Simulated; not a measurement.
# The cost of calculations on LiHf31O64

The system is a supercell of composition LiHf31O64. A run at the r²SCAN level (96 atoms, 1×1×1 k mesh) needed 64 s, on one NVIDIA H100 GPU and 4 threads of an AMD EPYC 7R13 (Zen 3).

Cell: 96 atoms, edges of 10.589, 11.438 and 10.203 Å, angles of 90°, 90° and 62.4°, 11.41 Å³ per atom. Single points with forces, computed with an electronic-structure code. Settings: a 1×1×1 k mesh; spin-polarised; total moment held. Hardware for each run: one NVIDIA H100 GPU and 4 threads of an AMD EPYC 7R13 (Zen 3).

| Method | Basis | Gap (eV) | Largest force (eV/Å) | Net moment (μB) | Wall time | Notes |
| --- | --- | --- | --- | --- | --- | --- |
| PBE | PAW (an earlier set), 420 eV | 0.10 | 0.020 | 1.00 | 5.4 s | started from an earlier run |
| r²SCAN | PAW (an earlier set), 500 eV | 0.09 | 0.399 | 1.00 | 64 s |  |

No cost ratio is given, since the runs differ in settings.

Times are wall-clock times, each measured once on a host shared with other jobs, which makes it rough. Other jobs may have used the GPU too. The times of the program are those of a development build of December 2026. With spin, its times can include a search for a lower state. Gaps lie between the cell's highest filled and lowest empty level on the k mesh. The results hold for the settings shown, and need not be converged.
